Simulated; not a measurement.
Timings for C4HO: HF and r²SCAN

C4HO (SMILES O=c1c2c1[CH]2) has 6 atoms, and is taken here as neutral and with spin multiplicity 2. A run at the r²SCAN-D4/def2-SVP level (75 basis functions) needed 4.2 s, on 1 thread of an Arm Neoverse V1. Every run below took under ten seconds.

Neighbour distances: C–O 1.17 Å, C–C 1.33 to 1.79 Å, C–H 1.06 Å. Single points, run with an electronic-structure code. Settings: unrestricted. Each run used 1 thread of an Arm Neoverse V1.

Method     Basis                    Energy (hartree)  Wall time  Notes
r²SCAN-D4  def2-SVP (75 functions)  −227.73342        4.2 s      no search from other starts
HF         STO-3G (26 functions)    −223.74737        0.48 s

No ratio is drawn from the two times, since the runs differ in settings. ⟨S²⟩ of the unrestricted determinant reaches 1.61, against 0.75 for a pure spin state.

The r²SCAN-D4/def2-SVP run was launched with:
    dft run input.yaml --threads 1 --pin off --max-ram 2610MiB --events-out events.jsonl --progress --plain --runs-dir runs

Times are wall-clock times, each measured once on a shared host, where other jobs can slow it. The program was a development build of December 2026, and later builds may differ in speed. Unless noted, its times include a search for a lower state from other starts. The results hold for the settings shown, and need not be converged.
